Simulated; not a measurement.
# Timings for AuBi: PBE, r²SCAN and more

The system is a crystal of composition AuBi. A relaxation of cell and atoms at the r²SCAN level (2 atoms, 18×18×10 k mesh) took 15 min, on 1 thread of an Arm Neoverse V2.

Starting cell: 2 atoms, space group C2/m, edges of 3.128, 3.128 and 5.706 Å, angles of 91.2°, 91.2° and 89.4°, 27.91 Å³ per atom. Relaxations of cell and atoms, run with an electronic-structure code. Settings: no spin polarisation.
- PBE (plane waves to 420 eV with PAW; 18×18×10 mesh): 6.6 min on 1 thread of an Arm Neoverse V1; relaxed volume 28.01 Å³/atom, no gap
- PBEsol (plane waves to 420 eV with PAW; 14×14×8 mesh): 6.1 min on 1 thread of an Intel Xeon at 2.5 GHz (Skylake/Cascade Lake); relaxed volume 26.31 Å³/atom, no gap
- r²SCAN (plane waves to 500 eV with PAW; 18×18×10 mesh): 15 min on 1 thread of an Arm Neoverse V2; relaxed volume 27.19 Å³/atom, no gap

No ratio to PBE is drawn for r²SCAN, since the runs differ in hardware and settings.

The r²SCAN run was launched with `dft run input.yaml --threads 1 --pin off --max-ram 3072MiB --backend cpu --events-out ev --progress --plain --runs-dir out`.

Each time is the wall time of a single run on a host shared with other jobs, which makes it rough. The times of the program are those of a development build of December 2026. The results hold for the settings shown, and need not be converged.
